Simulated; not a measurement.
# How long does r²SCAN take for YbRu2Si2?

The system is a periodic cell of composition YbRu2Si2. A run at the r²SCAN level (25 atoms, 3×3×3 k mesh) needed 21 s, on 8 threads of an Intel Xeon Platinum 8488C (Sapphire Rapids).

Cell: 25 atoms, space group I4/mmm, edges of 8.128 Å, angles of 108.1°, 110.1° and 110.1°, 16.53 Å³ per atom. Single point with forces and stress, computed with an electronic-structure code. Settings: plane waves to 500 eV with PAW; a 3×3×3 k mesh; no spin polarisation. r²SCAN took 21 s on 8 threads of an Intel Xeon Platinum 8488C (Sapphire Rapids). Result: no gap, pressure 0.0 GPa.

Another cell: 25 atoms, space group I4/mmm, edges of 8.173 Å, angles of 107.9°, 110.3° and 110.3°, 16.80 Å³ per atom. Single point with forces and stress, run with an electronic-structure code. Settings: plane waves to 420 eV with PAW; a 3×3×3 k mesh; no spin polarisation. PBE took 3.5 s on 8 threads of an Intel Xeon 6975P-C (Granite Rapids). Result: no gap, pressure 0.0 GPa.

The r²SCAN run was launched with `dft run input.yaml --threads 8 --pin off --max-ram 14336MiB --backend cpu --events-out ev --progress --plain --runs-dir out`.

Times are wall-clock times, each measured once on a host shared with other jobs, which makes it rough. The program was a development build of December 2026, and later builds may differ in speed. Results belong to these settings; their convergence is not shown here.
